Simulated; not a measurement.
How long does HSE06 take for Li65S32?

The system is a supercell of composition Li65S32 with a charge of +1 per cell. A run at the HSE06 level (97 atoms, 1×1×1 shifted k mesh) finished in 19 s, on one NVIDIA GB200 GPU and 8 threads of an Arm Neoverse V2.

Cell: 97 atoms, edges of 11.314 Å, angles of 90°, 14.93 Å³ per atom. Single point with forces, populations and analysis of states, run with an electronic-structure code. Settings: plane waves to 420 eV with PAW; a 1×1×1 shifted k mesh; no spin polarisation; symmetry off. HSE06 took 19 s on one NVIDIA GB200 GPU and 8 threads of an Arm Neoverse V2. Result: gap 4.94 eV, largest force 0.012 eV/Å.

Another structure of this composition, at the start: 97 atoms, edges of 11.380 Å, angles of 90°, 15.19 Å³ per atom. Relaxation of the atoms, run with an electronic-structure code. Settings: plane waves to 500 eV with PAW; a 1×1×1 k mesh; no spin polarisation. r²SCAN took 2.8 min on 4 threads of an AMD EPYC 7R43 (Zen 3). Result: gap 3.87 eV.

The HSE06 run was launched with:
    dft run in.yaml --threads 8 --pin off --max-ram 118750MiB --runs-dir r --events-out ev --progress --plain --backend cuda --devices 0, --max-vram 170GiB

Times are wall-clock times, each measured once on a shared host, where other jobs can slow it. Other jobs may have used the GPU too. The times of the program are those of a development build of December 2026. Gaps lie between the cell's highest filled and lowest empty level on the k mesh. Results belong to these settings; their convergence is not shown here.
